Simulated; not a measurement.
# LiAlSiH4O at 6 levels of theory: results, times and hardware

LiAlSiH4O has 8 atoms, and is taken here as neutral and with spin multiplicity 1. A run at the CCSD(T)/def2-TZVPP level (190 basis functions) finished in 36 s, on 2 threads of an Arm Neoverse V1. Every run below took under a minute.

Neighbour distances include: Si–O 1.81 Å, Al–O 1.70 Å, Li–Si 2.33 Å, Li–O 1.80 Å. Single points, computed with an electronic-structure code. Settings: def2-TZVPP (190 functions). Hardware for each run: 2 threads of an Arm Neoverse V1.
- PBE-D4: 2.3 s; energy −616.79266 hartree
- r²SCAN-D4: 5.5 s; energy −617.09152 hartree
- B3LYP-D4: 2.9 s; energy −617.25777 hartree
- PBE0-D4: 3.1 s; energy −616.84946 hartree, HOMO–LUMO gap 4.00 eV
- ωB97M-V: 12 s; energy −617.11526 hartree
- CCSD(T) (11 frozen orbitals): 36 s; energy −616.16011 hartree, correlation energy −0.54448 hartree

On like hardware and at like settings, r²SCAN-D4 took about 2.4 times as long as PBE-D4, ωB97M-V about 5.1 times and CCSD(T) about 16 times.

The CCSD(T) run was launched with `dft run in.yaml --threads 2 --pin off --events-out ev --progress --plain --max-ram 4352MiB`.

Each time is the wall time of a single run on a host shared with other jobs, which makes it rough. The times of the program are those of a development build of December 2026. Unless noted, its times include a search for a lower state from other starts. Results belong to these settings; their convergence is not shown here.
